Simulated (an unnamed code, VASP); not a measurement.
# The cost of calculations on C64

The system is a supercell of composition C64. A relaxation of the atoms and part of the cell at the r²SCAN level (64 atoms, 4×4×4 k mesh) took 40 s in the unnamed code, on 8 threads of an Intel Xeon Platinum 8488C (Sapphire Rapids).

Starting cell: 64 atoms, edges of 7.120 Å, angles of 90°, 5.64 Å³ per atom. Relaxation of the atoms and part of the cell, computed with the unnamed code. Settings: plane waves to 500 eV with PAW; a 4×4×4 k mesh; no spin polarisation. r²SCAN took 40 s on 8 threads of an Intel Xeon Platinum 8488C (Sapphire Rapids). Result: relaxed volume 5.64 Å³/atom, gap 4.37 eV.

Another structure of this composition: 64 atoms, edges of 7.143 Å, angles of 90°, 5.70 Å³ per atom. Single point with forces, stress and fields on a grid, run with VASP 6.6.1. Settings: plane waves to 520 eV with PAW (C); a 4×4×4 k mesh; no spin polarisation; PBE. Result: gap 4.12 eV, pressure 0.6 GPa.

The r²SCAN run was launched with `dft run input.yaml --threads 8 --pin off --max-ram 24576MiB --backend cpu --events-out ev --progress --plain --runs-dir out`.

Each time is the wall time of a single run on a host shared with other jobs, which makes it rough. The unnamed code was a development build of December 2026, and later builds may differ in speed. Gaps lie between the cell's highest filled and lowest empty level on the k mesh. Results belong to these settings; their convergence is not shown here.
